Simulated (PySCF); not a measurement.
C10H12 at 2 levels of theory: results, times and hardware

C10H12 (SMILES C=Cc1ccc(C)cc1C) has 22 atoms, and is taken here as neutral and with spin multiplicity 1. A run at the PBE0/def2-SVPD level (296 basis functions) took 67 s in PySCF, on 1 thread of an AMD EPYC.

Neighbour distances: C–C 1.34 to 1.50 Å, C–H 1.09 to 1.10 Å. NMR calculation with field gradients, run with PySCF 2.14.0 (with in-house routines). Settings: pcSseg-1 (230 functions); density fitting; continuum solvent, chloroform. ωB97X-D took 1.8 min on 1 thread of an AMD EPYC. Result: mean C shielding 70.6 ppm, mean H shielding 26.76 ppm, HOMO–LUMO gap 8.81 eV.

The geometry is the same as above. Single point, run with PySCF 2.14.0 (with in-house routines). Settings: def2-SVPD (296 functions); density fitting; continuum solvent, chloroform. PBE0 took 67 s on 1 thread of an AMD EPYC. Result: energy −387.55170 hartree, HOMO–LUMO gap 5.39 eV, dipole 0.76 D.

Times are wall-clock times, each measured once on a host shared with other jobs, which makes it rough. Results belong to these settings; their convergence is not shown here.
